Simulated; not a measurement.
What LDA and CCSD(T) cost for CdSiH3OF

CdSiH3OF (SMILES [F][Cd][O][SiH3]) has 7 atoms, and is taken here as neutral and with spin multiplicity 1. A run at the CCSD(T)/def2-TZVPP level (202 basis functions) needed 98 s, on 4 threads of an Arm Neoverse V2. Every run below took under five minutes.

Neighbour distances: Cd–F 1.92 Å, Cd–O 1.94 Å, Si–O 1.63 Å, Si–H 1.49 Å. Single points, computed with an electronic-structure code. Settings: core potential. Hardware for each run: 4 threads of an Arm Neoverse V2.

Method        Basis                       Energy (hartree)  Correlation energy (hartree)  HOMO–LUMO gap (eV)  Dipole (D)  Wall time  Notes
LDA           def2-TZVPP (202 functions)  −631.62697        –                             3.70                –           0.70 s
revPBE-D4     def2-TZVPP (202 functions)  −634.21523        –                             3.92                –           1.2 s
B97M-V        def2-TZVPP (202 functions)  −634.13652        –                             4.35                –           5.5 s
r²SCAN-D4     def2-TZVPP (202 functions)  −634.23001        –                             4.44                0.57        2.8 s      also forces
CAM-B3LYP-D4  def2-TZVPP (202 functions)  −634.21248        –                             8.58                –           1.7 s
HSE06-D4      def2-TZVPP (202 functions)  −633.95259        –                             5.46                –           1.8 s
PBE0-D4       def2-TZVPP (202 functions)  −633.96799        –                             6.23                –           1.6 s
B2PLYP        def2-TZVPP (202 functions)  −633.97472        –                             –                   –           2.8 s      7 frozen orbitals
MP2           def2-QZVPP (362 functions)  −633.48516        −1.46415                      –                   –           7.5 s      7 frozen orbitals
RPA@PBE       def2-TZVPP (202 functions)  −633.85087        −1.92811                      –                   –           2.9 s      7 frozen orbitals
CCSD(T)       def2-TZVPP (202 functions)  −633.35054        −1.35277                      –                   –           98 s       7 frozen orbitals

With matching settings and hardware, B2PLYP/def2-TZVPP took about 2.3 times as long as revPBE-D4/def2-TZVPP, RPA@PBE/def2-TZVPP about 2.4 times and CCSD(T)/def2-TZVPP about 81 times. No ratio to revPBE-D4/def2-TZVPP is drawn for r²SCAN-D4/def2-TZVPP or MP2/def2-QZVPP, since the runs differ in settings.

The CCSD(T)/def2-TZVPP run was launched with:
    dft run in.yaml --threads 4 --pin off --events-out ev --progress --plain --max-ram 10444MiB

Times are wall-clock times, each measured once on a shared host, where other jobs can slow it. The program was a development build of December 2026, and later builds may differ in speed. Unless noted, its times include a search for a lower state from other starts. The results hold for the settings shown, and need not be converged.
